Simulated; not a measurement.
The cost of calculations on C2HNO2

C2HNO2 has 6 atoms, and is taken here with a charge of −1 and with spin multiplicity 2. A run at the CCSD(T)/def2-SVPD level (114 basis functions) took 6.4 min, on 1 thread of an Arm Neoverse V2. Every run below took under ten minutes.

Neighbour distances: C–O 1.18 to 1.40 Å, C–N 1.15 Å, C–H 1.09 Å. Single points, computed with an electronic-structure code. Settings: def2-SVPD (114 functions); unrestricted. Each one ran with 1 thread of an Arm Neoverse V2.

Method   Energy (hartree)  Correlation energy (hartree)  Wall time  Notes
BLYP     −281.70570        –                             19 s
PBE      −281.45280        –                             19 s
r²SCAN   −281.60084        –                             38 s
HF       −280.20179        –                             16 s
B3LYP    −281.75228        –                             26 s
BHLYP    −281.58873        –                             18 s
PBE0     −281.43884        –                             24 s
MP2      −281.00120        −0.79941                      16 s       5 frozen orbitals
CCSD(T)  −281.04596        −0.84417                      6.4 min    5 frozen orbitals

No ratio to PBE is drawn for the higher levels, because of different settings or searches for a lower state. The highest filled level lies above zero in at least one run, where the extra charge is then held only by the finite basis. MP2 gives 95 % of the correlation energy of CCSD(T).

The CCSD(T) run was launched with:
    dft run run.yaml --threads 1 --pin off --max-ram 2610MiB --events-out events.jsonl --progress --plain --runs-dir runs

Times are wall-clock times, each measured once on a host shared with other jobs, which makes it rough. The program was a development build of December 2026, and later builds may differ in speed. Unless noted, its times include a search for a lower state from other starts. Results belong to these settings; their convergence is not shown here.
